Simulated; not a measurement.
# CH6AlOSi at 2 levels of theory: results, times and hardware

CH6AlOSi (SMILES C[SiH+][AlH][OH]) has 10 atoms, and is taken here with a charge of +1 and with spin multiplicity 1. A run at the r²SCAN-D4/def2-SVP level (94 basis functions) took 1.5 s, on 2 threads of an Arm Neoverse V1.

Neighbour distances include: Al–Si 2.50 Å, Al–O 1.63 Å, Si–C 1.90 Å, Si–H 1.48 Å. Single points, computed with an electronic-structure code. Each run used 2 threads of an Arm Neoverse V1.

| Method | Basis | Energy (hartree) | Wall time | Notes |
| --- | --- | --- | --- | --- |
| r²SCAN-D4 | def2-SVP (94 functions) | −648.23468 | 1.5 s | no search from other starts |
| HF | STO-3G (34 functions) | −639.21200 | 0.14 s |  |

No ratio is drawn from the two times, since the runs differ in settings.

The r²SCAN-D4/def2-SVP run was launched with `dft run input.yaml --threads 2 --pin off --max-ram 4350MiB --events-out events.jsonl --progress --plain --runs-dir runs`.

Times are wall-clock times, each measured once on a host shared with other jobs, which makes it rough. The times of the program are those of a development build of December 2026. Unless noted, its times include a search for a lower state from other starts. Results belong to these settings; their convergence is not shown here.
